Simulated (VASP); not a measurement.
# Timings for MoPtTe2S2: PBEsol and HSE06

The system is an interface cell of composition MoPtTe2S2. A run at the HSE06 level (6 atoms, 6×6×1 k mesh) took 88 min in VASP, with 1 MPI rank on an Intel Xeon.

Cell: 6 atoms, edges of 3.490, 3.490 and 24.280 Å, angles of 90°, 90° and 120°. Single points with forces and stress, computed with VASP 6.6.1. Settings: plane waves to 400 eV with PAW (Mo_sv, Pt, S, Te); no spin polarisation. Each one ran with 1 MPI rank on an Intel Xeon.
- PBEsol-D4 (12×12×1 mesh): 2.5 min; gap 0.74 eV, largest force 0.031 eV/Å
- HSE06 (6×6×1 mesh): 88 min; gap 1.28 eV, largest force 0.362 eV/Å

No ratio is drawn from the two times, since the runs differ in settings. The time of HSE06 includes a first step with PBE, which took 48 s.

Each step of the HSE06 run was launched with `mpirun -np 1 vasp_std > vasp.out`.

Each time is the wall time of a single run on a shared host, where other jobs can slow it. Gaps lie between the cell's highest filled and lowest empty level on the k mesh. The results hold for the settings shown, and need not be converged.
